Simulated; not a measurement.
# How long does r²SCAN50 take for CH3BOSe?

CH3BOSe has 7 atoms, and is taken here with a charge of +1 and with spin multiplicity 2. A run at the r²SCAN50/def2-TZVP level (159 basis functions) took 53 s, on 2 threads of an Arm Neoverse V1. Every run below took under a minute.

Neighbour distances include: C–Se 1.78 Å, B–Se 2.31 Å, C–O 1.30 Å, B–C 1.53 Å. Single points, run with an electronic-structure code. Settings: unrestricted. Each run used 2 threads of an Arm Neoverse V1.

| Method | Basis | Energy (hartree) | Wall time | Notes |
| --- | --- | --- | --- | --- |
| PBE | def2-TZVPP (183 functions) | −2540.69124 | 13 s |  |
| r²SCAN50 | def2-TZVP (159 functions) | −2541.06600 | 53 s | also forces |

No cost ratio is given, since the runs differ in settings.

The r²SCAN50/def2-TZVP run was launched with `dft run in.yaml --threads 2 --pin off --events-out ev --progress --plain --max-ram 4352MiB`.

Times are wall-clock times, each measured once on a host shared with other jobs, which makes it rough. The program was a development build of December 2026, and later builds may differ in speed. Unless noted, its times include a search for a lower state from other starts. Results belong to these settings; their convergence is not shown here.
